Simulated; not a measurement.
The cost of calculations on PtTe2

PtTe2 has 3 atoms, and is taken here as neutral and with spin multiplicity 1. A run at the CCSD(T)/def2-TZVPP level (156 basis functions) needed 78 s, on 2 threads of an Arm Neoverse V2, building on an earlier run. Every run below took under five minutes.

Neighbour distances: Pt–Te 2.55 Å, Te–Te 2.69 Å. Single points, run with an electronic-structure code. Settings: no search from other starts; core potential; started from an earlier run. Each one ran with 2 threads of an Arm Neoverse V2.

Method     Basis                       Energy (hartree)  Correlation energy (hartree)  HOMO–LUMO gap (eV)  Wall time  Notes
PBE-D4     def2-TZVP (140 functions)   −655.49244        –                             –                   3.2 s
r²SCAN-D4  def2-TZVP (140 functions)   −655.70706        –                             –                   5.0 s
BHLYP-D4   def2-TZVP (140 functions)   −655.18392        –                             3.01                5.0 s
ωB97M-V    def2-TZVP (140 functions)   −655.29101        –                             5.14                32 s
ωB97X-V    def2-TZVP (140 functions)   −655.35960        –                             5.30                25 s
B2PLYP     def2-TZVP (140 functions)   −654.90517        –                             –                   6.0 s      8 frozen orbitals
MP2        def2-TZVP (140 functions)   −653.83264        −1.37153                      –                   3.8 s      8 frozen orbitals
CCSD(T)    def2-TZVPP (156 functions)  −653.94439        −1.48137                      –                   78 s       8 frozen orbitals

No ratio to PBE-D4/def2-TZVP is drawn for the higher levels, because of different settings or a start from an earlier run.

The CCSD(T)/def2-TZVPP run was launched with:
    dft run in.yaml --threads 2 --pin off --events-out ev --progress --plain --max-ram 4352MiB

Each time is the wall time of a single run on a host shared with other jobs, which makes it rough. The program was a development build of December 2026, and later builds may differ in speed. The results hold for the settings shown, and need not be converged.
